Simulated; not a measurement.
# C5H2ClF: results and run times by method

C5H2ClF (SMILES C#CC1=CC1(F)Cl) has 9 atoms, and is taken here as neutral and with spin multiplicity 1. A run at the CCSD(T)/def2-SVP level (112 basis functions) took 28 s, on 2 threads of an Arm Neoverse N1.

Neighbour distances: C–Cl 1.79 Å, C–F 1.37 Å, C–C 1.23 to 1.48 Å, C–H 1.08 to 1.10 Å. Single points, computed with an electronic-structure code. Each one ran with 2 threads of an Arm Neoverse N1.

| Method | Basis | Energy (hartree) | Correlation energy (hartree) | Wall time | Notes |
| --- | --- | --- | --- | --- | --- |
| MP2 | def2-TZVPP (256 functions) | −750.59651 | −1.19971 | 15 s | 11 frozen orbitals |
| CCSD(T) | def2-SVP (112 functions) | −749.92373 | −1.02429 | 28 s | 11 frozen orbitals |

No cost ratio is given, since the runs differ in settings.

Another geometry was used too. Neighbour distances: C–Cl 1.77 Å, C–F 1.37 Å, C–C 1.20 to 1.48 Å, C–H 1.05 to 1.06 Å. Single point, computed with an electronic-structure code. Settings: def2-SVP (112 functions); no search from other starts. r²SCAN-D4 took 3.6 s on 2 threads of an Arm Neoverse N1. Result: energy −751.06686 hartree.

The CCSD(T)/def2-SVP run was launched with `dft run input.yaml --threads 2 --pin off --max-ram 4350MiB --events-out events.jsonl --progress --plain --runs-dir runs`.

Each time is the wall time of a single run on a host shared with other jobs, which makes it rough. The program was a development build of December 2026, and later builds may differ in speed. Unless noted, its times include a search for a lower state from other starts. Results belong to these settings; their convergence is not shown here.
